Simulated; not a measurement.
# The cost of calculations on C3H8AlCl

C3H8AlCl (SMILES C[CH]1[Cl+][AlH-]1[CH3]) has 13 atoms, and is taken here as neutral and with spin multiplicity 1. A run at the CCSD(T)/def2-SVP level (118 basis functions) needed 25 s, on 2 threads of an Intel Xeon at 2.5 GHz (Skylake/Cascade Lake). Every run below took under a minute.

Neighbour distances include: Al–Cl 2.49 Å, C–Cl 1.95 Å, Al–C 1.96 to 1.98 Å, C–C 1.51 Å. Single points, run with an electronic-structure code. Hardware for each run: 2 threads of an Intel Xeon at 2.5 GHz (Skylake/Cascade Lake).

| Method | Basis | Energy (hartree) | Correlation energy (hartree) | Wall time | Notes |
| --- | --- | --- | --- | --- | --- |
| MP2 | def2-TZVPP (289 functions) | −820.54686 | −0.80028 | 26 s | 13 frozen orbitals |
| CCSD(T) | def2-SVP (118 functions) | −820.09183 | −0.71659 | 25 s | 13 frozen orbitals |

No ratio is drawn from the two times, since the runs differ in settings.

Another geometry was used too. Neighbour distances include: Al–Cl 2.24 Å, C–Cl 1.88 Å, Al–C 1.98 to 2.03 Å, C–C 1.51 Å. Single point, run with an electronic-structure code. Settings: def2-SVP (118 functions); no search from other starts. r²SCAN-D4 took 6.0 s on 2 threads of an Intel Xeon at 2.5 GHz (Skylake/Cascade Lake). Result: energy −821.32030 hartree, HOMO–LUMO gap 5.71 eV.

The CCSD(T)/def2-SVP run was launched with `dft run input.yaml --threads 2 --pin off --max-ram 5220MiB --events-out events.jsonl --progress --plain --runs-dir runs`.

Each time is the wall time of a single run on a host shared with other jobs, which makes it rough. The program was a development build of December 2026, and later builds may differ in speed. Unless noted, its times include a search for a lower state from other starts. The results hold for the settings shown, and need not be converged.
